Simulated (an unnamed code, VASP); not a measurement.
How long does r²SCAN take for CS2?

The system is a crystal of composition CS2. A relaxation of cell and atoms at the r²SCAN level (3 atoms, 6×6×4 k mesh) took 21 s in the unnamed code, on 1 thread of an Intel Xeon at 2.7 GHz.

Starting cell: 3 atoms, space group P-3m1, edges of 3.230, 3.230 and 5.518 Å, angles of 90°, 90° and 120°, 16.62 Å³ per atom. Relaxation of cell and atoms, run with the unnamed code. Settings: plane waves to 500 eV with PAW; a 6×6×4 k mesh; no spin polarisation. r²SCAN took 21 s on 1 thread of an Intel Xeon at 2.7 GHz. Result: relaxed volume 14.74 Å³/atom, no gap.

Starting cell: 3 atoms, space group P-3m1, edges of 2.875, 2.875 and 5.697 Å, angles of 90°, 90° and 120°, 13.59 Å³ per atom. Relaxation of cell and atoms, run with VASP 6.6.1. Settings: plane waves to 600 eV with PAW (C, S); an 18×18×8 k mesh; no spin polarisation; PBE-D3(BJ). Result: relaxed volume 13.71 Å³/atom, no gap.

A busy host probably lengthened the run of PBE-D3(BJ).

The r²SCAN run was launched with:
    dft run input.yaml --threads 1 --pin off --max-ram 2560MiB --backend cpu --events-out ev --progress --plain --runs-dir out

Each time is the wall time of a single run on a shared host, where other jobs can slow it. The times of the unnamed code are those of a development build of December 2026. The results hold for the settings shown, and need not be converged.
